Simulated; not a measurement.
# W17S36 at 4 levels of theory: results, times and hardware

The system is a supercell of composition W17S36 with a charge of −2 per cell. A run at the HSE06 level (53 atoms, 1×1×1 shifted k mesh) needed 63 s, on one NVIDIA H100 GPU and 2 threads of an AMD EPYC 7R13 (Zen 3), building on an earlier run.

Cell: 53 atoms, edges of 9.381, 9.381 and 12.165 Å, angles of 90°, 90° and 120°, 17.49 Å³ per atom. Single points with forces, computed with an electronic-structure code. Settings: a 1×1×1 shifted k mesh; spin-polarised; total moment held. Each one ran with one NVIDIA H100 GPU and 2 threads of an AMD EPYC 7R13 (Zen 3).

| Method | Basis | Gap (eV) | Largest force (eV/Å) | Net moment (μB) | Wall time | Notes |
| --- | --- | --- | --- | --- | --- | --- |
| LDA | PAW (an earlier set), 420 eV | 0.08 | 0.446 | 2.00 | 4.7 s |  |
| PBE | PAW (an earlier set), 550 eV | 0.16 | 0.020 | 2.00 | 3.2 s |  |
| r²SCAN | PAW (an earlier set), 500 eV | 0.33 | 0.314 | 2.00 | 6.2 s |  |
| HSE06 | PAW (an earlier set), 420 eV | – | 0.554 | – | 63 s | started from an earlier run; also populations, field gradients and analysis of states |

No ratio to PBE is drawn for r²SCAN or HSE06, since the runs differ in settings. At one k point in this cell, the results of HSE06 may be off.

Each time is the wall time of a single run on a host shared with other jobs, which makes it rough. Other jobs may have used the GPU too. The times of the program are those of a development build of December 2026. With spin, its times can include a search for a lower state. Gaps lie between the cell's highest filled and lowest empty level on the k mesh. The 1×1×1 mesh is coarse, and a denser one would cost more. The results hold for the settings shown, and need not be converged.
